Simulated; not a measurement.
# The cost of calculations on GeSi2H2F

GeSi2H2F (SMILES F[Si]#[Ge][SiH2]) has 6 atoms, and is taken here as neutral and with spin multiplicity 2. A run at the r²SCAN-D4/def2-SVP level (92 basis functions) finished in 5.7 s, on 2 threads of an Intel Xeon Platinum 8375C (Ice Lake). Every run below took under ten seconds.

Neighbour distances: Ge–Si 2.27 to 2.44 Å, Si–F 1.68 Å, Si–H 1.48 Å. Single points, run with an electronic-structure code. Settings: unrestricted. Each one ran with 2 threads of an Intel Xeon Platinum 8375C (Ice Lake).

| Method | Basis | Energy (hartree) | Wall time | Notes |
| --- | --- | --- | --- | --- |
| r²SCAN-D4 | def2-SVP (92 functions) | −2756.36619 | 5.7 s | no search from other starts |
| HF | STO-3G (43 functions) | −2722.03250 | 1.8 s |  |

No cost ratio is given, since the runs differ in settings. ⟨S²⟩ of the unrestricted determinant reaches 1.07, against 0.75 for a pure spin state.

The r²SCAN-D4/def2-SVP run was launched with `dft run input.yaml --threads 2 --pin off --max-ram 4350MiB --events-out events.jsonl --progress --plain --runs-dir runs`.

Each time is the wall time of a single run on a shared host, where other jobs can slow it. The program was a development build of December 2026, and later builds may differ in speed. Unless noted, its times include a search for a lower state from other starts. Results belong to these settings; their convergence is not shown here.
